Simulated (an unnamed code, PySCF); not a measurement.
# C3H8BFS at 4 levels of theory: results, times and hardware

C3H8BFS (SMILES CCB(F)SC) has 14 atoms, and is taken here as neutral and with spin multiplicity 1. A run at the CCSD(T)/def2-SVP level (128 basis functions) finished in 24 s in the unnamed code, on 2 threads of an Intel Xeon at 2.7 GHz.

Neighbour distances include: C–S 1.83 Å, B–S 1.80 Å, B–F 1.34 Å, C–C 1.54 Å. Single points, run with the unnamed code. Each run used 2 threads of an Intel Xeon at 2.7 GHz.
- MP2 (def2-TZVPP, 309 functions; 10 frozen orbitals): 13 s; energy −641.17377 hartree, correlation energy −1.04858 hartree
- CCSD(T) (def2-SVP, 128 functions; 10 frozen orbitals): 24 s; energy −640.62552 hartree, correlation energy −0.91880 hartree

No ratio is drawn from the two times, since the runs differ in settings.

Another geometry was used too. Neighbour distances include: C–S 1.83 Å, B–S 1.79 Å, B–F 1.33 Å, C–C 1.53 Å. NMR calculation with field gradients, run with PySCF 2.14.0 (with in-house routines). Settings: pcSseg-1 (149 functions); density fitting; PBE0. Result: mean C shielding 174.1 ppm, mean H shielding 30.18 ppm, HOMO–LUMO gap 7.46 eV.

Another geometry was used too. Neighbour distances include: C–S 1.83 Å, B–S 1.79 Å, B–F 1.33 Å, C–C 1.54 Å. Single point, computed with the unnamed code. Settings: def2-SVP (128 functions); no search from other starts. r²SCAN-D4 took 2.6 s on 2 threads of an Intel Xeon at 2.7 GHz. Result: energy −641.64822 hartree.

The CCSD(T)/def2-SVP run was launched with `dft run input.yaml --threads 2 --pin off --max-ram 4350MiB --events-out events.jsonl --progress --plain --runs-dir runs`.

Each time is the wall time of a single run on a shared host, where other jobs can slow it. The unnamed code was a development build of December 2026, and later builds may differ in speed. Unless noted, its times include a search for a lower state from other starts. Results belong to these settings; their convergence is not shown here.
